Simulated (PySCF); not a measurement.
What BLYP and PBE0 cost for C3H2O

C3H2O (SMILES [CH]=CC#[O+]) has 6 atoms, and is taken here with a charge of +1 and with spin multiplicity 2. A run at the PBE0-D3(BJ)/def2-TZVP level (136 basis functions) took 7.0 s in PySCF, on 1 thread of an Arm Neoverse N1. Every run below took under a minute.

Neighbour distances: C–O 1.12 Å, C–C 1.33 to 1.40 Å, C–H 1.09 to 1.11 Å. Single points, computed with PySCF 2.14.0 (with in-house routines). Settings: def2-TZVP (136 functions); unrestricted; density fitting. Hardware for each run: 1 thread of an Arm Neoverse N1.

Method        Energy (hartree)  Wall time
BLYP-D3(BJ)   −190.35779        10 s
BHandHLYP     −190.28183        8.0 s
PBE0-D3(BJ)   −190.16825        7.0 s
ωB97X-D3(BJ)  −190.44017        9.8 s

On like hardware and at like settings, PBE0-D3(BJ) took about 0.70 times as long as BLYP-D3(BJ). A ratio under one can come from fewer iterations or a quieter host. No ratio to BLYP-D3(BJ) is drawn for ωB97X-D3(BJ), because of possibly different loads on the hosts.

Each time is the wall time of a single run on a host shared with other jobs, which makes it rough. Results belong to these settings; their convergence is not shown here.
